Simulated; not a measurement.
Ti3Si5: results and run times by method

Ti3Si5 has 8 atoms, and is taken here as neutral and with spin multiplicity 1. A run at the PBE0-D4/def2-TZVP level (320 basis functions) needed 41 s, on 4 threads of an Arm Neoverse V1, building on an earlier run. Every run below took under a minute.

Neighbour distances: Ti–Ti 1.94 to 2.81 Å, Ti–Si 2.49 to 2.73 Å, Si–Si 2.42 to 2.62 Å. Single points, run with an electronic-structure code. Settings: def2-TZVP (320 functions); no search from other starts; started from an earlier run. Each run used 4 threads of an Arm Neoverse V1.

Method     Energy (hartree)  HOMO–LUMO gap (eV)  Dipole (D)  Wall time  Notes
PBE-D4     −3994.50668       0.35                5.93        14 s       also forces
r²SCAN-D4  −3995.60117       0.46                –           30 s
PBE0-D4    −3994.58450       1.84                –           41 s

No ratio to PBE-D4 is drawn for r²SCAN-D4 or PBE0-D4, since the runs differ in settings.

The PBE0-D4 run was launched with:
    dft run in.yaml --threads 4 --pin off --events-out ev --progress --plain --max-ram 6963MiB

Each time is the wall time of a single run on a shared host, where other jobs can slow it. The program was a development build of December 2026, and later builds may differ in speed. Results belong to these settings; their convergence is not shown here.
